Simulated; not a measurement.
# What PBE and PBE0 cost for BaHO

BaHO has 3 atoms, and is taken here with a charge of +1 and with spin multiplicity 1. A run at the PBE0-D4/def2-SVP level (49 basis functions) took 0.60 s, on 2 threads of an Arm Neoverse V1. Every run below took under ten seconds.

Neighbour distances: Ba–O 2.11 Å, Ba–H 3.06 Å, O–H 0.96 Å. Single points, run with an electronic-structure code. Settings: core potential. Each one ran with 2 threads of an Arm Neoverse V1.

| Method | Basis | Energy (hartree) | Wall time | Notes |
| --- | --- | --- | --- | --- |
| LDA | def2-TZVPP | −100.60204 | 0.46 s |  |
| PBE-D4 | def2-TZVPP | −101.16089 | 0.79 s |  |
| r²SCAN-D4 | def2-TZVPP | −101.19454 | 1.5 s |  |
| B3LYP-D4 | def2-TZVPP | −101.23378 | 1.0 s |  |
| PBE0-D4 | def2-SVP (49 functions) | −101.01305 | 0.60 s |  |
| ωB97M-V | def2-TZVPP | −101.12515 | 5.0 s |  |
| B2PLYP | def2-TZVPP | −101.08523 | 1.6 s | 1 frozen orbital |

At the same numerical settings on the same kind of machine, ωB97M-V/def2-TZVPP took about 3.4 times as long as r²SCAN-D4/def2-TZVPP, and B2PLYP/def2-TZVPP about 1.1 times. No ratio to r²SCAN-D4/def2-TZVPP is drawn for PBE0-D4/def2-SVP, since the runs differ in settings.

The PBE0-D4/def2-SVP run was launched with `dft run input.yaml --threads 2 --pin off --max-ram 5120MiB --backend cpu --events-out ev --progress --plain --runs-dir out`.

Each time is the wall time of a single run on a shared host, where other jobs can slow it. The times of the program are those of a development build of December 2026. Unless noted, its times include a search for a lower state from other starts. The results hold for the settings shown, and need not be converged.
